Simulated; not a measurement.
# Timings for ZnAl2Te4: PBEsol and r²SCAN

The system is a crystal of composition ZnAl2Te4. A relaxation of cell and atoms at the r²SCAN+rVV10 level (7 atoms, 6×6×6 k mesh) finished in 4.0 min, on 4 threads of an Arm Neoverse N1. Every run below took under five minutes.

Starting cell: 7 atoms, space group I-42m, edges of 7.349 Å, angles of 132.5°, 132.5° and 69.5°, 30.26 Å³ per atom. Relaxation of cell and atoms, computed with an electronic-structure code. Settings: plane waves to 500 eV with PAW; a 6×6×6 k mesh; no spin polarisation. r²SCAN+rVV10 took 4.0 min on 4 threads of an Arm Neoverse N1. Result: relaxed volume 31.04 Å³/atom, gap 1.44 eV.

Starting cell: 7 atoms, space group P1, edges of 7.240, 7.253 and 7.215 Å, angles of 132.4°, 131.7° and 70.2°, 29.25 Å³ per atom. Relaxation of cell and atoms, computed with an electronic-structure code. Further output: fields on a grid. Settings: plane waves to 420 eV with PAW; a 4×4×4 k mesh; no spin polarisation. PBEsol took 36 s on 4 threads of an Intel Xeon Platinum 8488C (Sapphire Rapids). Result: relaxed volume 29.78 Å³/atom, gap 1.34 eV.

The r²SCAN+rVV10 run was launched with `dft run input.yaml --threads 4 --pin off --max-ram 4608MiB --backend cpu --events-out ev --progress --plain --runs-dir out`.

Times are wall-clock times, each measured once on a host shared with other jobs, which makes it rough. The times of the program are those of a development build of December 2026. Gaps are read on the k mesh, which can miss the band edges. The results hold for the settings shown, and need not be converged.
